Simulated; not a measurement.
# K3InP2 at 2 levels of theory: results, times and hardware

The system is a crystal of composition K3InP2. A relaxation of cell and atoms at the r²SCAN+rVV10 level (6 atoms, 6×6×6 k mesh) took 3.7 min, on 2 threads of an Arm Neoverse V1. Every run below took under ten minutes.

Starting cell: 6 atoms, space group Immm, edges of 7.373 Å, angles of 135.6°, 131° and 68.3°, 34.65 Å³ per atom. Relaxation of cell and atoms, run with an electronic-structure code. Settings: plane waves to 500 eV with PAW; a 6×6×6 k mesh; no spin polarisation. r²SCAN+rVV10 took 3.7 min on 2 threads of an Arm Neoverse V1. Result: relaxed volume 34.73 Å³/atom, no gap.

Starting cell: 6 atoms, space group P1, edges of 7.396, 7.548 and 7.456 Å, angles of 136.2°, 131° and 68.3°, 35.53 Å³ per atom. Relaxation of cell and atoms, computed with an electronic-structure code. Settings: plane waves to 420 eV with PAW; a 4×4×4 k mesh; no spin polarisation. PBEsol took 5.1 min on 2 threads of an Arm Neoverse V1. Result: relaxed volume 31.52 Å³/atom, gap 0.49 eV.

The r²SCAN+rVV10 run was launched with `dft run input.yaml --threads 2 --pin off --max-ram 2211MiB --backend cpu --events-out ev --progress --plain --runs-dir out`.

Each time is the wall time of a single run on a shared host, where other jobs can slow it. The program was a development build of December 2026, and later builds may differ in speed. Gaps are read on the k mesh, which can miss the band edges. The results hold for the settings shown, and need not be converged.
